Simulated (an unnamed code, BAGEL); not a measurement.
# CH4ClFSi at 2 levels of theory: results, times and hardware

CH4ClFSi has 8 atoms, and is taken here with a charge of +1 and with spin multiplicity 2. A run at the PBE0/def2-TZVPD level (202 basis functions) took 25 s in the unnamed code, on 2 threads of an Intel Xeon at 2.5 GHz (Skylake/Cascade Lake). Every run below took under a minute.

Neighbour distances include: Si–Cl 2.06 Å, Si–F 1.62 Å, Si–C 1.85 Å, Si–H 1.48 Å. Single point, computed with the unnamed code. Settings: def2-TZVPD (202 functions); unrestricted. PBE0 took 25 s on 2 threads of an Intel Xeon at 2.5 GHz (Skylake/Cascade Lake). Result: energy −889.43593 hartree.

Another geometry was used too. Neighbour distances include: Si–Cl 2.05 Å, Si–F 1.59 Å, Si–C 1.84 Å, Si–H 1.48 Å. Single point, computed with BAGEL 1.2.2. Settings: 6-31G* (72 functions); restricted open-shell; density fitting with qzvpp-jkfit. HF took 7.8 s on 1 thread of an Intel Xeon Platinum 8375C (Ice Lake). Result: energy −887.73297 hartree.

The PBE0/def2-TZVPD run was launched with `dft run input.yaml --threads 2 --pin off --max-ram 4350MiB --events-out events.jsonl --progress --plain --runs-dir runs`.

Each time is the wall time of a single run on a host shared with other jobs, which makes it rough. The unnamed code was a development build of December 2026, and later builds may differ in speed. Unless noted, its times include a search for a lower state from other starts. Results belong to these settings; their convergence is not shown here.
